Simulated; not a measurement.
# What r²SCAN and CCSD(T) cost for C6H5FN2

C6H5FN2 (SMILES C=Cc1cncc(F)n1) has 14 atoms, and is taken here as neutral and with spin multiplicity 1. A run at the CCSD(T)/def2-SVP level (151 basis functions) finished in 2.1 min, on 2 threads of an Arm Neoverse V1.

Neighbour distances: C–F 1.33 Å, C–N 1.30 to 1.35 Å, C–C 1.34 to 1.47 Å, C–H 1.09 to 1.10 Å. Single points, run with an electronic-structure code. Each one ran with 2 threads of an Arm Neoverse V1.
- MP2 (def2-TZVPP, 349 functions; 9 frozen orbitals): 29 s; energy −440.16424 hartree, correlation energy −1.57275 hartree
- CCSD(T) (def2-SVP, 151 functions; 9 frozen orbitals): 2.1 min; energy −439.45287 hartree, correlation energy −1.36544 hartree

No cost ratio is given, since the runs differ in settings.

Another geometry was used too. Neighbour distances: C–F 1.34 Å, C–N 1.31 to 1.34 Å, C–C 1.33 to 1.45 Å, C–H 1.08 Å. Single point, computed with an electronic-structure code. Settings: def2-SVP (151 functions); no search from other starts. r²SCAN-D4 took 4.8 s on 2 threads of an Arm Neoverse V1. Result: energy −440.40135 hartree, HOMO–LUMO gap 3.63 eV.

The CCSD(T)/def2-SVP run was launched with `dft run input.yaml --threads 2 --pin off --max-ram 5220MiB --events-out events.jsonl --progress --plain --runs-dir runs`.

Each time is the wall time of a single run on a shared host, where other jobs can slow it. The program was a development build of December 2026, and later builds may differ in speed. Unless noted, its times include a search for a lower state from other starts. The results hold for the settings shown, and need not be converged.
